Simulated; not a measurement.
# How long does PBE0 take for FeNHO3?

FeNHO3 has 6 atoms, and is taken here as neutral and with spin multiplicity 3, which need not be its ground state. A run at the PBE0-D4/def2-TZVP level (175 basis functions) finished in 14 s, on 4 threads of an Arm Neoverse V1. Every run below took under a minute.

Neighbour distances: Fe–O 1.58 to 1.60 Å, Fe–N 1.67 Å, N–H 1.05 Å. Single points, computed with an electronic-structure code. Settings: def2-TZVP (175 functions); unrestricted; no search from other starts. Each one ran with 4 threads of an Arm Neoverse V1.
- PBE-D4 (started from an earlier run): 3.4 s; energy −1544.24709 hartree
- r²SCAN-D4 (started from an earlier run): 9.5 s; energy −1544.57390 hartree
- PBE0-D4: 14 s; energy −1544.09944 hartree

No ratio to PBE-D4 is drawn for r²SCAN-D4 or PBE0-D4, because of different settings or a start from an earlier run. ⟨S²⟩ of the unrestricted determinant reaches 2.24, against 2.00 for a pure spin state.

The PBE0-D4 run was launched with `dft run in.yaml --threads 4 --pin off --events-out ev --progress --plain --max-ram 3916MiB`.

Each time is the wall time of a single run on a host shared with other jobs, which makes it rough. The program was a development build of December 2026, and later builds may differ in speed. Results belong to these settings; their convergence is not shown here.
